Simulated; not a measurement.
# The cost of calculations on CH4ClFN2Si

CH4ClFN2Si (SMILES N=C(F)[SiH](N)Cl) has 10 atoms, and is taken here as neutral and with spin multiplicity 3, which need not be its ground state. A run at the CAM-B3LYP/def2-TZVPP level (264 basis functions) finished in 14 s, on 4 threads of an Intel Xeon 6975P-C (Granite Rapids).

Neighbour distances include: Si–Cl 2.06 Å, Si–N 1.69 Å, Si–C 1.89 Å, C–F 1.35 Å. Single point with forces, computed with an electronic-structure code. Settings: def2-TZVP (222 functions); unrestricted; density fitting. RPBE-D4 took 7.5 s on 4 threads of an Intel Xeon 6975P-C (Granite Rapids). Result: energy −999.52545 hartree, dipole 2.53 D.

Another geometry was used too. Neighbour distances include: Si–Cl 2.16 Å, Si–N 1.77 Å, Si–C 1.99 Å, C–F 1.42 Å. The geometry need not be a minimum. Single point with forces, run with an electronic-structure code. Settings: def2-TZVPP (264 functions); unrestricted. CAM-B3LYP took 14 s on 4 threads of an Intel Xeon 6975P-C (Granite Rapids). Result: energy −999.50617 hartree, dipole 2.73 D.

The CAM-B3LYP/def2-TZVPP run was launched with `dft run in.yaml --threads 4 --pin off --events-out ev --progress --plain --max-ram 10444MiB`.

Times are wall-clock times, each measured once on a shared host, where other jobs can slow it. The times of the program are those of a development build of December 2026. Unless noted, its times include a search for a lower state from other starts. The results hold for the settings shown, and need not be converged.
